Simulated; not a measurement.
# What PBE and MP2 cost for C7H18BNO

C7H18BNO has 28 atoms, and is taken here as neutral and with spin multiplicity 1. A run at the MP2/def2-SVP level (230 basis functions) finished in 6.0 s, on 4 threads of an Intel Xeon Platinum 8259CL (Cascade Lake), building on an earlier run.

Neighbour distances include: C–O 1.40 Å, B–O 1.47 Å, C–N 1.47 to 1.49 Å, B–N 1.76 Å. Single points, run with an electronic-structure code. Each one ran with 4 threads of an Intel Xeon Platinum 8259CL (Cascade Lake).

| Method | Basis | Energy (hartree) | Correlation energy (hartree) | HOMO–LUMO gap (eV) | Dipole (D) | Wall time | Notes |
| --- | --- | --- | --- | --- | --- | --- | --- |
| PBE-D4 | def2-TZVP (418 functions) | −432.05902 | – | 4.87 | – | 8.0 s | no search from other starts; started from an earlier run |
| r²SCAN-D4 | def2-TZVP (418 functions) | −432.36907 | – | 5.76 | – | 12 s | no search from other starts; started from an earlier run |
| HF | STO-3G (68 functions) | −424.38882 | – | 20.24 | – | 0.75 s | no search from other starts |
| PBE0-D4 | def2-TZVP (418 functions) | −432.11922 | – | 7.12 | – | 15 s | no search from other starts; started from an earlier run |
| ωB97M-V | cc-pVDZ (230 functions) | −432.25506 | – | – | 4.76 | 24 s | also forces |
| ωB97X-V | def2-TZVP (418 functions) | −432.50764 | – | 11.36 | – | 29 s | no search from other starts; started from an earlier run |
| MP2 | def2-SVP (230 functions) | −430.74872 | −1.46946 | – | – | 6.0 s | 10 frozen orbitals; no search from other starts; started from an earlier run |

No ratio to PBE-D4/def2-TZVP is drawn for the higher levels, because of different settings or a start from an earlier run.

The MP2/def2-SVP run was launched with `dft run in.yaml --threads 4 --pin off --events-out ev --progress --plain --max-ram 6963MiB`.

Times are wall-clock times, each measured once on a host shared with other jobs, which makes it rough. The program was a development build of December 2026, and later builds may differ in speed. Unless noted, its times include a search for a lower state from other starts. Results belong to these settings; their convergence is not shown here.
